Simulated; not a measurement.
# SnH3F: results and run times by method

SnH3F has 5 atoms, and is taken here with a charge of +1 and with spin multiplicity 2. A run at the PBE0-D4/def2-TZVP level (99 basis functions) finished in 0.95 s, on 4 threads of an Arm Neoverse V2, building on an earlier run.

Neighbour distances: Sn–F 1.89 Å, Sn–H 1.69 Å. No bond of normal length joins SnH2F and H, which come within 2.21 Å. Single points, computed with an electronic-structure code. Settings: def2-TZVP (99 functions); unrestricted; no search from other starts; core potential; started from an earlier run. Each run used 4 threads of an Arm Neoverse V2.
- PBE-D4: 0.85 s; energy −315.49389 hartree
- PBE0-D4: 0.95 s; energy −315.49877 hartree

No ratio is drawn from the two times, because of a start from an earlier run.

The PBE0-D4 run was launched with `dft run in.yaml --threads 4 --pin off --events-out ev --progress --plain --max-ram 3916MiB`.

Times are wall-clock times, each measured once on a shared host, where other jobs can slow it. The times of the program are those of a development build of December 2026. The results hold for the settings shown, and need not be converged.
